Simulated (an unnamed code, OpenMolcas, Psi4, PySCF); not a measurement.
# InOCl2 at 14 levels of theory: results, times and hardware

InOCl2 has 4 atoms, and is taken here with a charge of −1 and with spin multiplicity 1.

Neighbour distances: In–Cl 2.42 Å, In–O 1.88 Å. Single points, run with the unnamed code. Settings: def2-SVP (76 functions); core potential. Each run used 1 thread of an Intel Xeon Platinum 8488C (Sapphire Rapids).

| Method | Energy (hartree) | Correlation energy (hartree) | Wall time | Notes |
| --- | --- | --- | --- | --- |
| BLYP | −1185.48031 | – | 1.0 s |  |
| PBE | −1185.09352 | – | 1.0 s |  |
| r²SCAN | −1185.52477 | – | 2.4 s |  |
| HF | −1182.81757 | – | 0.79 s |  |
| B3LYP | −1185.63091 | – | 1.9 s |  |
| PBE0-D4 | −1185.16085 | – | 1.8 s |  |
| ωB97M-V | −1185.42439 | – | 6.6 s |  |
| B2PLYP | −1184.91016 | – | 3.3 s | 15 frozen orbitals |
| MP2 | −1183.37205 | −0.55448 | 1.1 s | 15 frozen orbitals |
| RPA@PBE | −1183.62246 | −0.86352 | 2.4 s | 15 frozen orbitals |
| CCSD(T) | −1183.40892 | −0.59135 | 2.7 s | 15 frozen orbitals |

With matching settings and hardware, B2PLYP took about 3.2 times as long as PBE, MP2 about as long and RPA@PBE about 2.3 times. No ratio to PBE is drawn for CCSD(T), since the runs differ in settings. MP2 gives 94 % of the correlation energy of CCSD(T).

Another geometry was used too. Neighbour distances: In–Cl 2.29 Å, In–O 1.99 Å. Single points, run with Psi4 1.11. Settings: def2-SVPD (109 functions); core potential.

| Method | Energy (hartree) | Correlation energy (hartree) | HOMO–LUMO gap (eV) | Hardware | Notes |
| --- | --- | --- | --- | --- | --- |
| SVWN5 | −1181.76956 | – | 1.66 | 1 thread, Intel Xeon Platinum 8259CL (Cascade Lake) | also forces |
| r²SCAN | −1185.54404 | – | 2.18 | 1 thread, Intel Xeon Platinum 8259CL (Cascade Lake) | also forces |
| HF | −1182.83619 | – | 9.04 | 1 thread, Intel Xeon Platinum 8259CL (Cascade Lake) |  |
| B3LYP | −1185.65843 | – | 3.35 | 1 thread, Intel Xeon Platinum 8259CL (Cascade Lake) | also forces |
| B2PLYP | −1184.95527 | – | – | 1 thread, Intel Xeon Platinum 8375C (Ice Lake) | 15 frozen orbitals; density fitting for correlation |
| MP2 | −1183.45085 | −0.61466 | – | 1 thread, Intel Xeon Platinum 8259CL (Cascade Lake) | 15 frozen orbitals |
| MP3 | −1183.44858 | −0.61239 | – | 1 thread, Intel Xeon Platinum 8259CL (Cascade Lake) | 15 frozen orbitals |

The geometry is the same as just above. Single points, run with PySCF 2.14.0. Settings: def2-SVPD (109 functions); core potential. Each one ran with 1 thread of an Intel Xeon at 2.7 GHz.

| Method | Energy (hartree) | Correlation energy (hartree) | HOMO–LUMO gap (eV) | Notes |
| --- | --- | --- | --- | --- |
| PBE | −1185.12042 | – | 1.69 |  |
| r²SCAN | −1185.54401 | – | 2.18 |  |
| B3LYP | −1185.65843 | – | 3.35 |  |
| B2PLYP | −1184.95523 | – | – | 15 frozen orbitals |
| CCSD(T) | −1183.48881 | −0.65262 | – | 15 frozen orbitals |

The geometry is the same as just above. Single points, computed with OpenMolcas 26.06. Settings: def2-SVPD (109 functions); core potential. Each run used 1 thread of an Intel Xeon Platinum 8259CL (Cascade Lake).

| Method | Energy (hartree) | Correlation energy (hartree) | HOMO–LUMO gap (eV) | Notes |
| --- | --- | --- | --- | --- |
| PBE | −1185.12041 | – | 1.69 |  |
| r²SCAN | −1185.54390 | – | 2.18 |  |
| HF | −1182.83619 | – | 9.04 |  |
| PBE0 | −1185.17929 | – | 3.81 |  |
| B2PLYP | −1184.95523 | – | – | 15 frozen orbitals |
| MP2 | −1183.45085 | −0.61466 | – | 15 frozen orbitals |

The CCSD(T)/def2-SVPD run was launched with `OMP_NUM_THREADS=1 python run.py`.

Times are wall-clock times, each measured once on a host shared with other jobs, which makes it rough. The unnamed code was a development build of December 2026, and later builds may differ in speed. Unless noted, its times include a search for a lower state from other starts. The results hold for the settings shown, and need not be converged.
